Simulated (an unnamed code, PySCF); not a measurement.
# SiNH4: results and run times by method

SiNH4 has 6 atoms, and is taken here with a charge of −1 and with spin multiplicity 1. A run at the CCSD(T)/def2-TZVPP level (129 basis functions) took 9.6 s in the unnamed code, on 1 thread of an Arm Neoverse V2.

Neighbour distances: Si–N 1.66 Å, Si–H 1.53 to 1.56 Å, N–H 1.03 Å. Single points, computed with the unnamed code. Settings: def2-TZVPP (129 functions). Hardware for each run: 1 thread of an Arm Neoverse V2.

| Method | Energy (hartree) | Correlation energy (hartree) | Wall time | Notes |
| --- | --- | --- | --- | --- |
| BLYP | −346.65990 | – | 1.4 s |  |
| PBE | −346.46042 | – | 1.5 s |  |
| r²SCAN | −346.62396 | – | 3.3 s |  |
| HF | −345.71736 | – | 0.76 s |  |
| B3LYP | −346.71328 | – | 1.9 s |  |
| PBE0-D4 | −346.49374 | – | 1.8 s |  |
| ωB97M-V | −346.62978 | – | 6.6 s |  |
| B2PLYP | −346.51599 | – | 2.9 s | 6 frozen orbitals |
| MP2 | −346.08597 | −0.36860 | 1.2 s | 6 frozen orbitals |
| RPA@PBE | −346.32546 | −0.63862 | 3.3 s | 6 frozen orbitals |
| CCSD(T) | −346.12608 | −0.40871 | 9.6 s | 6 frozen orbitals |

At the same numerical settings on the same kind of machine, B2PLYP took about 1.9 times as long as PBE, MP2 about 0.78 times and RPA@PBE about 2.2 times. A ratio under one can come from fewer iterations or a quieter host. No ratio to PBE is drawn for CCSD(T), since the runs differ in settings. MP2 gives 90 % of the correlation energy of CCSD(T).

Another geometry was used too. Neighbour distances: Si–N 1.67 Å, Si–H 1.52 to 1.55 Å, N–H 1.02 Å. Single points, computed with PySCF 2.14.0 (with in-house routines). Settings: ma-def2-TZVP (100 functions). Hardware for each run: 1 thread of an Intel Xeon Platinum 8259CL (Cascade Lake).

| Method | Energy (hartree) | Correlation energy (hartree) | HOMO–LUMO gap (eV) | Notes |
| --- | --- | --- | --- | --- |
| HF | −345.72018 | – | 7.72 | density fitting |
| M06-2X | −346.63357 | – | 5.03 | density fitting |
| MP2 | −346.07606 | −0.35584 | – | 6 frozen orbitals |
| CCSD(T) | −346.11631 | −0.39610 | – | 6 frozen orbitals |

No ratio to HF is drawn for M06-2X, MP2 or CCSD(T), since the runs differ in settings. MP2 gives 90 % of the correlation energy of CCSD(T).

The CCSD(T)/def2-TZVPP run was launched with `dft run molecule.yaml --threads 1 --pin off --max-ram 3480MiB --events-out events.jsonl --progress --plain --runs-dir runs`.

Times are wall-clock times, each measured once on a shared host, where other jobs can slow it. The times of the unnamed code are those of a development build of December 2026. Unless noted, its times include a search for a lower state from other starts. Results belong to these settings; their convergence is not shown here.
